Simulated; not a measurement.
The cost of calculations on GaAlSiH4

GaAlSiH4 has 7 atoms, and is taken here as neutral and with spin multiplicity 3, which need not be its ground state. A run at the r²SCAN-D4/def2-SVP level (88 basis functions) needed 12 s, on 1 thread of an Arm Neoverse N1. Every run below took under a minute.

Neighbour distances include: Ga–Si 2.77 Å, Ga–Al 2.80 Å, Al–Si 2.45 Å, Si–H 1.50 Å. Single points, run with an electronic-structure code. Settings: unrestricted. Hardware for each run: 1 thread of an Arm Neoverse N1.

Method     Basis                    Energy (hartree)  Wall time  Notes
r²SCAN-D4  def2-SVP (88 functions)  −2458.61138       12 s       no search from other starts
HF         STO-3G (40 functions)    −2427.75781       23 s

No ratio is drawn from the two times, since the runs differ in settings. ⟨S²⟩ of the unrestricted determinant reaches 2.70, against 2.00 for a pure spin state.

The r²SCAN-D4/def2-SVP run was launched with:
    dft run input.yaml --threads 1 --pin off --max-ram 2610MiB --events-out events.jsonl --progress --plain --runs-dir runs

Times are wall-clock times, each measured once on a shared host, where other jobs can slow it. The times of the program are those of a development build of December 2026. Unless noted, its times include a search for a lower state from other starts. Results belong to these settings; their convergence is not shown here.
